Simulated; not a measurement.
# Timings for C2H8GeO2Si: HF and r²SCAN

C2H8GeO2Si has 14 atoms, and is taken here as neutral and with spin multiplicity 1. A run at the r²SCAN-D4/def2-SVP level (146 basis functions) finished in 4.5 s, on 2 threads of an Intel Xeon at 2.7 GHz.

Neighbour distances include: Ge–Si 2.88 Å, Ge–O 1.78 Å, Ge–C 1.98 to 2.03 Å, Si–O 1.63 Å. Single points, run with an electronic-structure code. Each one ran with 2 threads of an Intel Xeon at 2.7 GHz.

| Method | Basis | Energy (hartree) | HOMO–LUMO gap (eV) | Wall time | Notes |
| --- | --- | --- | --- | --- | --- |
| r²SCAN-D4 | def2-SVP (146 functions) | −2597.37390 | 6.58 | 4.5 s | no search from other starts |
| HF | STO-3G (55 functions) | −2564.61159 | – | 0.82 s |  |

No cost ratio is given, since the runs differ in settings.

The r²SCAN-D4/def2-SVP run was launched with `dft run input.yaml --threads 2 --pin off --max-ram 5220MiB --events-out events.jsonl --progress --plain --runs-dir runs`.

Times are wall-clock times, each measured once on a shared host, where other jobs can slow it. The times of the program are those of a development build of December 2026. Unless noted, its times include a search for a lower state from other starts. Results belong to these settings; their convergence is not shown here.
